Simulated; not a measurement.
CH7BOSn: results and run times by method

CH7BOSn (SMILES CB[O][SnH3]) has 11 atoms, and is taken here as neutral and with spin multiplicity 3, which need not be its ground state. A run at the PBE0/def2-TZVPD level (233 basis functions) took 1.9 min, on 2 threads of an Intel Xeon at 2.5 GHz (Skylake/Cascade Lake).

Neighbour distances include: Sn–O 2.04 Å, B–O 1.36 Å, B–C 1.58 Å, Sn–H 1.72 Å. Single point, run with an electronic-structure code. Settings: def2-TZVPD (233 functions); unrestricted; core potential. PBE0 took 1.9 min on 2 threads of an Intel Xeon at 2.5 GHz (Skylake/Cascade Lake). Result: energy −356.41426 hartree.

Another geometry was used too. Neighbour distances include: Sn–O 1.96 Å, B–O 1.32 Å, B–C 1.59 Å, Sn–H 1.66 to 1.67 Å. Single point, computed with an electronic-structure code. Settings: def2-SVP (103 functions); unrestricted; no search from other starts; core potential. r²SCAN-D4 took 7.8 s on 2 threads of an Intel Xeon at 2.5 GHz (Skylake/Cascade Lake). Result: energy −356.40333 hartree.

The PBE0/def2-TZVPD run was launched with:
    dft run input.yaml --threads 2 --pin off --max-ram 4350MiB --events-out events.jsonl --progress --plain --runs-dir runs

Times are wall-clock times, each measured once on a host shared with other jobs, which makes it rough. The times of the program are those of a development build of December 2026. Unless noted, its times include a search for a lower state from other starts. The results hold for the settings shown, and need not be converged.
